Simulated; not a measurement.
MoH4O4 at 5 levels of theory: results, times and hardware

MoH4O4 has 9 atoms, and is taken here as neutral and with spin multiplicity 1. A run at the B3LYP-D4/def2-TZVP level (188 basis functions) took 2.6 s, on 4 threads of an Intel Xeon Platinum 8259CL (Cascade Lake), building on an earlier run. Every run below took under ten seconds.

Neighbour distances: Mo–O 1.85 to 1.93 Å, O–H 0.97 to 0.99 Å. Single points, computed with an electronic-structure code. Settings: def2-TZVP (188 functions); no search from other starts; core potential; started from an earlier run. Each run used 4 threads of an Intel Xeon Platinum 8259CL (Cascade Lake).

Method     Energy (hartree)  HOMO–LUMO gap (eV)  Wall time
LDA        −369.49723        0.67                1.1 s
PBE-D4     −371.48849        0.77                1.9 s
r²SCAN-D4  −371.65115        1.08                3.2 s
B3LYP-D4   −371.79197        2.85                2.6 s
PBE0-D4    −371.41996        3.32                2.8 s

No ratio to PBE-D4 is drawn for r²SCAN-D4, B3LYP-D4 or PBE0-D4, because of a start from an earlier run.

The B3LYP-D4 run was launched with:
    dft run in.yaml --threads 4 --pin off --events-out ev --progress --plain --max-ram 4787MiB

Each time is the wall time of a single run on a host shared with other jobs, which makes it rough. The times of the program are those of a development build of December 2026. The results hold for the settings shown, and need not be converged.
